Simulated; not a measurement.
# The cost of calculations on CH5GeSe

CH5GeSe (SMILES [CH3][GeH][SeH]) has 8 atoms, and is taken here as neutral and with spin multiplicity 2. A run at the CCSD(T)/def2-TZVPP level (197 basis functions) finished in 6.0 min, on 4 threads of an Arm Neoverse V1. Every run below took under ten minutes.

Neighbour distances include: Ge–Se 2.36 Å, Ge–C 1.97 Å, Se–H 1.47 Å, Ge–H 1.55 Å. Single points, computed with an electronic-structure code. Each run used 4 threads of an Arm Neoverse V1.

| Method | Basis | Energy (hartree) | Correlation energy (hartree) | Dipole (D) | Wall time | Notes |
| --- | --- | --- | --- | --- | --- | --- |
| LDA | def2-TZVPP (197 functions) | −4512.69650 | – | – | 1.5 s | unrestricted |
| BLYP-D4 | def2-TZVPP (197 functions) | −4519.75851 | – | – | 2.7 s | unrestricted |
| B97M-V | def2-TZVPP (197 functions) | −4518.85481 | – | – | 13 s | unrestricted |
| r²SCAN-D4 | def2-TZVPP (197 functions) | −4519.63913 | – | 1.71 | 7.0 s | unrestricted; also forces |
| HF | pcseg-2 (186 functions) | −4516.03384 | – | – | 1.4 s | restricted open-shell; density fitting |
| CAM-B3LYP-D4 | def2-TZVPP (197 functions) | −4519.90317 | – | – | 6.0 s | unrestricted |
| HSE06-D4 | def2-TZVPP (197 functions) | −4519.09136 | – | – | 5.5 s | unrestricted |
| PBE0-D4 | def2-TZVPP (197 functions) | −4519.09069 | – | – | 5.0 s | unrestricted |
| PBE-QIDH | def2-TZVPP (197 functions) | −4518.43363 | – | – | 6.5 s | 19 frozen orbitals; unrestricted |
| MP2 | def2-QZVPP (385 functions) | −4517.37127 | −1.26938 | – | 29 s | 19 frozen orbitals; unrestricted |
| RPA@PBE | def2-TZVPP (197 functions) | −4517.06846 | −1.11643 | – | 5.5 s | 19 frozen orbitals; unrestricted |
| CCSD(T) | def2-TZVPP (197 functions) | −4516.75704 | −0.74632 | – | 6.0 min | 19 frozen orbitals; unrestricted |

No ratio to LDA/def2-TZVPP is drawn for the higher levels, because of different settings or searches for a lower state.

The CCSD(T)/def2-TZVPP run was launched with `dft run in.yaml --threads 4 --pin off --events-out ev --progress --plain --max-ram 10444MiB`.

Each time is the wall time of a single run on a host shared with other jobs, which makes it rough. The times of the program are those of a development build of December 2026. Unless noted, its times include a search for a lower state from other starts. The results hold for the settings shown, and need not be converged.
